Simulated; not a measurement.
# What HF and r²SCAN cost for CHBrClF

CHBrClF (SMILES Br.F[C]Cl) has 5 atoms, and is taken here as neutral and with spin multiplicity 1. A run at the r²SCAN-D4/def2-SVP level (83 basis functions) finished in 2.2 s, on 1 thread of an Arm Neoverse V1. Every run below took under ten seconds.

Neighbour distances: C–Cl 1.69 Å, C–F 1.33 Å, Br–H 1.40 Å. No bond of normal length joins CClF and HBr, which come within 2.62 Å. Single points, computed with an electronic-structure code. Each one ran with 1 thread of an Arm Neoverse V1.

| Method | Basis | Energy (hartree) | Wall time | Notes |
| --- | --- | --- | --- | --- |
| r²SCAN-D4 | def2-SVP (83 functions) | −3172.12252 | 2.2 s | no search from other starts |
| HF | STO-3G (38 functions) | −3135.13259 | 0.24 s |  |

No cost ratio is given, since the runs differ in settings.

The r²SCAN-D4/def2-SVP run was launched with `dft run input.yaml --threads 1 --pin off --max-ram 2610MiB --events-out events.jsonl --progress --plain --runs-dir runs`.

Times are wall-clock times, each measured once on a host shared with other jobs, which makes it rough. The program was a development build of December 2026, and later builds may differ in speed. Unless noted, its times include a search for a lower state from other starts. The results hold for the settings shown, and need not be converged.
